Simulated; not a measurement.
How long does PBE0 take for C2HGeN?

C2HGeN (SMILES N#C[CH]=[Ge]) has 5 atoms, and is taken here as neutral and with spin multiplicity 3, which need not be its ground state. A run at the PBE0/def2-TZVPD level (174 basis functions) needed 36 s, on 1 thread of an Arm Neoverse V1.

Neighbour distances: Ge–C 1.83 Å, C–N 1.17 Å, C–C 1.41 Å, C–H 1.09 Å. Single point, computed with an electronic-structure code. Settings: def2-TZVPD (174 functions); unrestricted. PBE0 took 36 s on 1 thread of an Arm Neoverse V1. Result: energy −2208.06996 hartree.

Another geometry was used too. Neighbour distances: Ge–C 1.84 Å, C–N 1.15 Å, C–C 1.39 Å, C–H 1.09 Å. Single point, run with an electronic-structure code. Settings: def2-SVP (79 functions); unrestricted; no search from other starts. r²SCAN-D4 took 3.9 s on 1 thread of an Arm Neoverse V1. Result: energy −2207.99771 hartree.

The PBE0/def2-TZVPD run was launched with:
    dft run input.yaml --threads 1 --pin off --max-ram 2610MiB --events-out events.jsonl --progress --plain --runs-dir runs

Times are wall-clock times, each measured once on a shared host, where other jobs can slow it. The times of the program are those of a development build of December 2026. Unless noted, its times include a search for a lower state from other starts. The results hold for the settings shown, and need not be converged.
